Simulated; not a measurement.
# Timings for C2H4ClF: PBE, CCSD(T) and more

C2H4ClF has 8 atoms, and is taken here as neutral and with spin multiplicity 1. A run at the CCSD(T)/def2-TZVPP level (191 basis functions) finished in 70 s, on 2 threads of an Arm Neoverse V2. Every run below took under five minutes.

Neighbour distances: C–F 1.33 Å, C–C 1.32 Å, Cl–H 1.29 Å, C–H 1.08 Å. No bond of normal length joins C2H3F and HCl, which come within 2.30 Å. Single points, run with an electronic-structure code. Settings: def2-TZVPP (191 functions). Each run used 2 threads of an Arm Neoverse V2.

| Method | Energy (hartree) | Correlation energy (hartree) | HOMO–LUMO gap (eV) | Wall time | Notes |
| --- | --- | --- | --- | --- | --- |
| PBE-D4 | −638.33593 | – | – | 1.7 s |  |
| r²SCAN-D4 | −638.60063 | – | – | 3.9 s |  |
| B3LYP-D4 | −638.75170 | – | – | 2.8 s |  |
| PBE0-D4 | −638.37953 | – | 7.89 | 2.6 s |  |
| ωB97M-V | −638.63007 | – | – | 8.0 s |  |
| CCSD(T) | −637.91154 | −0.85068 | – | 70 s | 8 frozen orbitals |

At the same numerical settings on the same kind of machine, r²SCAN-D4 took about 2.3 times as long as PBE-D4, ωB97M-V about 4.7 times and CCSD(T) about 41 times.

The CCSD(T) run was launched with `dft run in.yaml --threads 2 --pin off --events-out ev --progress --plain --max-ram 4352MiB`.

Each time is the wall time of a single run on a host shared with other jobs, which makes it rough. The program was a development build of December 2026, and later builds may differ in speed. Unless noted, its times include a search for a lower state from other starts. The results hold for the settings shown, and need not be converged.
